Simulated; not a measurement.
# How long does r²SCAN take for CHAlCaFO?

CHAlCaFO (SMILES O=[C]1[AlH][Ca-]1[F]) has 6 atoms, and is taken here with a charge of −1 and with spin multiplicity 1. A run at the r²SCAN-D4/def2-SVPD level (125 basis functions) took 3.6 s, on 2 threads of an Arm Neoverse V1. Every run below took under ten seconds.

Neighbour distances include: Ca–Al 2.84 Å, Ca–F 1.92 Å, Ca–C 2.57 Å, Al–C 2.01 Å. Single points, computed with an electronic-structure code. Each run used 2 threads of an Arm Neoverse V1.

| Method | Basis | Energy (hartree) | Wall time | Notes |
| --- | --- | --- | --- | --- |
| r²SCAN-D4 | def2-SVPD (125 functions) | −1133.34261 | 3.6 s | no search from other starts |
| HF | STO-3G (38 functions) | −1118.46521 | 0.28 s |  |

No cost ratio is given, since the runs differ in settings.

The r²SCAN-D4/def2-SVPD run was launched with `dft run input.yaml --threads 2 --pin off --max-ram 4350MiB --events-out events.jsonl --progress --plain --runs-dir runs`.

Times are wall-clock times, each measured once on a shared host, where other jobs can slow it. The program was a development build of December 2026, and later builds may differ in speed. Unless noted, its times include a search for a lower state from other starts. Results belong to these settings; their convergence is not shown here.
